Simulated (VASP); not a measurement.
# The cost of calculations on Rb2Pd

The system is a periodic cell of composition Rb2Pd. A run at the r²SCAN level (3 atoms, 6×6×3 k mesh) took 2.0 min in VASP, with 1 MPI rank on an AMD EPYC (Zen 5).

Starting cell: 6 atoms, space group P1, edges of 5.359, 5.366 and 12.636 Å, angles of 89.3°, 90.5° and 120.3°, 52.28 Å³ per atom. Relaxation of cell and atoms, run with VASP 6.6.1. Settings: plane waves to 500 eV with PAW (Pd, Rb_sv); a 6×6×2 k mesh; no spin polarisation. PBE took 37 min with 1 MPI rank on an Intel Xeon. Result: relaxed volume 51.60 Å³/atom, no gap.

Another cell: 3 atoms, space group P-3m1, edges of 5.319, 5.319 and 5.162 Å, angles of 90°, 90° and 120°, 42.15 Å³ per atom. Single point with forces and stress, run with VASP 6.6.1. Settings: plane waves to 550 eV with PAW (Pd, Rb_sv); a 6×6×3 k mesh; no spin polarisation. r²SCAN took 2.0 min with 1 MPI rank on an AMD EPYC (Zen 5). Result: gap 0.61 eV, pressure 0.0 GPa, largest force 0.006 eV/Å.

The time of r²SCAN includes a first step with PBE, which took 30 s.

Each step of the r²SCAN run was launched with `mpirun -np 1 vasp_std > vasp.out`.

Each time is the wall time of a single run on a host shared with other jobs, which makes it rough. Gaps are read on the k mesh, which can miss the band edges. The results hold for the settings shown, and need not be converged.
